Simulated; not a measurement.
# OsNO3: results and run times by method

OsNO3 has 5 atoms, and is taken here with a charge of −1 and with spin multiplicity 3, which need not be its ground state. A run at the PBE0-D4/def2-TZVPD level (200 basis functions) took 17 s, on 2 threads of an Intel Xeon 6975P-C (Granite Rapids). Every run below took under a minute.

Neighbour distances: Os–O 1.74 Å, Os–N 1.67 Å. Single points, computed with an electronic-structure code. Settings: def2-TZVPD (200 functions); unrestricted; no search from other starts; core potential. Each one ran with 2 threads of an Intel Xeon 6975P-C (Granite Rapids).
- PBE-D4 (started from an earlier run): 7.5 s; energy −371.05288 hartree
- r²SCAN-D4 (started from an earlier run): 46 s; energy −371.18094 hartree
- PBE0-D4: 17 s; energy −370.92396 hartree

No ratio to PBE-D4 is drawn for r²SCAN-D4 or PBE0-D4, because of different settings or a start from an earlier run. The highest filled level lies above zero in at least one run, where the extra charge is then held only by the finite basis.

The PBE0-D4 run was launched with `dft run in.yaml --threads 2 --pin off --events-out ev --progress --plain --max-ram 4352MiB`.

Each time is the wall time of a single run on a host shared with other jobs, which makes it rough. The program was a development build of December 2026, and later builds may differ in speed. Results belong to these settings; their convergence is not shown here.
